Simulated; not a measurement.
# The cost of calculations on Sr8Zr7TaO24

The system is a supercell of composition Sr8Zr7TaO24 with a charge of +1 per cell. A run at the HSE06 level (40 atoms, 1×1×1 shifted k mesh) needed 12 s, on one NVIDIA GB300 GPU and 8 threads of an Arm Neoverse V2. Every run below took under a minute.

Cell: 40 atoms, edges of 8.260 Å, angles of 90°, 14.09 Å³ per atom. Single point with forces, populations and analysis of states, run with an electronic-structure code. Settings: plane waves to 420 eV with PAW; a 1×1×1 shifted k mesh; no spin polarisation; symmetry off. HSE06 took 12 s on one NVIDIA GB300 GPU and 8 threads of an Arm Neoverse V2. Result: gap 5.46 eV, largest force 0.147 eV/Å.

Starting cell: 40 atoms, edges of 8.260 Å, angles of 90°, 14.09 Å³ per atom. Its atoms' positions may differ from those above. Relaxation of the atoms, run with an electronic-structure code. Further output: populations. Settings: plane waves to 420 eV with PAW; a 1×1×1 shifted k mesh; no spin polarisation; symmetry off. PBEsol took 7.6 s on one NVIDIA GB300 GPU and 8 threads of an Arm Neoverse V2. Result: gap 3.87 eV.

The HSE06 run was launched with `dft run in.yaml --threads 8 --pin off --max-ram 118750MiB --runs-dir r --events-out ev --progress --plain --backend cuda --devices 0,`.

Each time is the wall time of a single run on a shared host, where other jobs can slow it. Other jobs may have used the GPU too. The times of the program are those of a development build of December 2026. Gaps lie between the cell's highest filled and lowest empty level on the k mesh. The 1×1×1 mesh is coarse, and a denser one would cost more. Results belong to these settings; their convergence is not shown here.
